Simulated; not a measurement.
# What PBE and CCSD(T) cost for CHClI

CHClI has 4 atoms, and is taken here with a charge of −1 and with spin multiplicity 1. A run at the CCSD(T)/def2-TZVPPD level (164 basis functions) needed 64 s, on 2 threads of an Arm Neoverse V2.

Neighbour distances: C–I 2.29 Å, C–Cl 1.66 Å. No bond of normal length joins CClI and H, which come within 1.76 Å. Single points, run with an electronic-structure code. Settings: def2-TZVPPD (164 functions); core potential. Each one ran with 2 threads of an Arm Neoverse V2.

| Method | Energy (hartree) | Correlation energy (hartree) | HOMO–LUMO gap (eV) | Wall time | Notes |
| --- | --- | --- | --- | --- | --- |
| PBE-D4 | −796.27558 | – | – | 1.9 s |  |
| r²SCAN-D4 | −796.57281 | – | – | 4.1 s |  |
| B3LYP-D4 | −796.62470 | – | – | 3.2 s |  |
| PBE0-D4 | −796.31692 | – | 3.22 | 2.6 s |  |
| ωB97M-V | −796.42975 | – | – | 9.5 s |  |
| CCSD(T) | −795.36147 | −0.94033 | – | 64 s | 10 frozen orbitals |

On like hardware and at like settings, r²SCAN-D4 took about 2.2 times as long as PBE-D4, ωB97M-V about 5.0 times and CCSD(T) about 33 times.

The CCSD(T) run was launched with `dft run in.yaml --threads 2 --pin off --events-out ev --progress --plain --max-ram 4352MiB`.

Times are wall-clock times, each measured once on a host shared with other jobs, which makes it rough. The program was a development build of December 2026, and later builds may differ in speed. Unless noted, its times include a search for a lower state from other starts. The results hold for the settings shown, and need not be converged.
